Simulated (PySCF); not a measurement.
# The cost of calculations on ErH2O2

ErH2O2 has 5 atoms, and is taken here with a charge of +1 and with spin multiplicity 1. A run at the M06-L level (71 basis functions) needed 5.1 s in PySCF, on 2 threads of an Arm Neoverse V1, building on an earlier run. Every run below took under ten seconds.

Neighbour distances: Er–O 1.95 Å, O–H 0.97 Å. Single points with forces, run with PySCF 2.14.0. Settings: Er lcecp-1-SVP with ECP57, O def2-SVP, H def2-SVP (71 functions); density fitting; 11 f electrons in the core, outside the multiplicity; started from an earlier run. Each one ran with 2 threads of an Arm Neoverse V1.

| Method | Energy (hartree) | HOMO–LUMO gap (eV) | Wall time |
| --- | --- | --- | --- |
| BP86 | −189.72379 | 4.36 | 3.6 s |
| revPBE | −189.65359 | 4.11 | 3.8 s |
| M06-L | −189.65553 | 5.28 | 5.1 s |
| HF | −188.49379 | 12.70 | 1.2 s |

No ratio to BP86 is drawn for M06-L, because of a start from an earlier run.

The M06-L run was launched with `OMP_NUM_THREADS=2 python run.py`.

Times are wall-clock times, each measured once on a host shared with other jobs, which makes it rough. The results hold for the settings shown, and need not be converged.
